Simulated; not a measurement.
# The cost of calculations on C3H6FNSi

C3H6FNSi (SMILES C[Si](C)(F)C#N) has 12 atoms, and is taken here as neutral and with spin multiplicity 1. A run at the CCSD(T)/def2-TZVPP level (281 basis functions) took 5.4 min, on 4 threads of an Arm Neoverse V1.

Neighbour distances: Si–F 1.60 Å, Si–C 1.85 to 1.86 Å, C–N 1.15 Å, C–H 1.09 Å. Single points, computed with an electronic-structure code. Hardware for each run: 4 threads of an Arm Neoverse V1.

| Method | Basis | Energy (hartree) | Correlation energy (hartree) | HOMO–LUMO gap (eV) | Dipole (D) | Wall time | Notes |
| --- | --- | --- | --- | --- | --- | --- | --- |
| BLYP-D4 | def2-TZVPP (281 functions) | −562.17492 | – | 6.45 | – | 2.6 s |  |
| revPBE-D4 | def2-TZVPP (281 functions) | −562.11173 | – | 6.47 | – | 2.4 s |  |
| B97M-V | def2-TZVPP (281 functions) | −562.12242 | – | 7.07 | – | 9.5 s |  |
| r²SCAN-D4 | def2-TZVPP (281 functions) | −562.06809 | – | 6.97 | 4.16 | 5.5 s | also forces |
| CAM-B3LYP-D4 | def2-TZVPP (281 functions) | −562.13793 | – | 11.35 | – | 4.5 s |  |
| HSE06-D4 | def2-TZVPP (281 functions) | −561.79138 | – | 8.01 | – | 4.1 s |  |
| PBE0-D4 | def2-TZVPP (281 functions) | −561.81234 | – | 8.79 | – | 3.6 s |  |
| PBE-QIDH | def2-TZVPP (281 functions) | −561.68752 | – | – | – | 7.5 s | 10 frozen orbitals |
| MP2 | def2-QZVPP (535 functions) | −561.30176 | −1.13017 | – | – | 32 s | 10 frozen orbitals |
| RPA@PBE | def2-TZVPP (281 functions) | −561.76953 | −1.68308 | – | – | 7.0 s | 10 frozen orbitals |
| CCSD(T) | def2-TZVPP (281 functions) | −561.28127 | −1.13095 | – | – | 5.4 min | 10 frozen orbitals |

On like hardware and at like settings, PBE-QIDH/def2-TZVPP took about 2.9 times as long as BLYP-D4/def2-TZVPP, RPA@PBE/def2-TZVPP about 2.7 times and CCSD(T)/def2-TZVPP about 130 times. No ratio to BLYP-D4/def2-TZVPP is drawn for r²SCAN-D4/def2-TZVPP or MP2/def2-QZVPP, since the runs differ in settings.

The CCSD(T)/def2-TZVPP run was launched with `dft run in.yaml --threads 4 --pin off --events-out ev --progress --plain --max-ram 10444MiB`.

Each time is the wall time of a single run on a shared host, where other jobs can slow it. The times of the program are those of a development build of December 2026. Unless noted, its times include a search for a lower state from other starts. Results belong to these settings; their convergence is not shown here.
